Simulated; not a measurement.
# The cost of calculations on CH5AgGeO

CH5AgGeO has 9 atoms, and is taken here as neutral and with spin multiplicity 1. A run at the r²SCAN-D4/def2-SVP level (116 basis functions) took 2.3 s, on 2 threads of an Intel Xeon at 2.7 GHz.

Neighbour distances include: Ag–Ge 2.70 Å, Ag–O 2.35 Å, Ge–C 2.04 Å, C–O 1.44 Å. Single points, computed with an electronic-structure code. Each run used 2 threads of an Intel Xeon at 2.7 GHz.
- r²SCAN-D4 (def2-SVP, 116 functions; no search from other starts; core potential): 2.3 s; energy −2339.86321 hartree
- HF (STO-3G, 60 functions): 0.90 s; energy −7312.38551 hartree

No cost ratio is given, since the runs differ in settings.

The r²SCAN-D4/def2-SVP run was launched with `dft run input.yaml --threads 2 --pin off --max-ram 4350MiB --events-out events.jsonl --progress --plain --runs-dir runs`.

Each time is the wall time of a single run on a host shared with other jobs, which makes it rough. The times of the program are those of a development build of December 2026. Unless noted, its times include a search for a lower state from other starts. The results hold for the settings shown, and need not be converged.
